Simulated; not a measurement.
# Timings for La3ZrBi5: PBE, r²SCAN and more

The system is a crystal of composition La3ZrBi5. A relaxation of cell and atoms at the r²SCAN level (18 atoms, 4×4×5 k mesh) took 44 s, on 6 threads of an AMD EPYC 9R45 (Zen 5). Every run below took under a minute.

Starting cell: 18 atoms, space group P6_3/mcm, edges of 9.761, 9.761 and 6.520 Å, angles of 90°, 90° and 120°, 29.89 Å³ per atom. Relaxations of cell and atoms, computed with an electronic-structure code. Settings: a 4×4×5 k mesh; no spin polarisation. Each run used 6 threads of an AMD EPYC 9R45 (Zen 5).

| Method | Basis | Relaxed volume (Å³/atom) | Gap (eV) | Wall time |
| --- | --- | --- | --- | --- |
| LDA | PAW (an earlier set), 420 eV | 28.66 | none | 31 s |
| PBE | PAW (an earlier set), 420 eV | 30.94 | none | 23 s |
| r²SCAN | PAW (an earlier set), 500 eV | 30.86 | none | 44 s |

No ratio to PBE is drawn for r²SCAN, since the runs differ in settings.

The r²SCAN run was launched with `dft run input.yaml --threads 6 --pin off --max-ram 14336MiB --backend cpu --events-out ev --progress --plain --runs-dir out`.

Each time is the wall time of a single run on a shared host, where other jobs can slow it. The times of the program are those of a development build of December 2026. The results hold for the settings shown, and need not be converged.
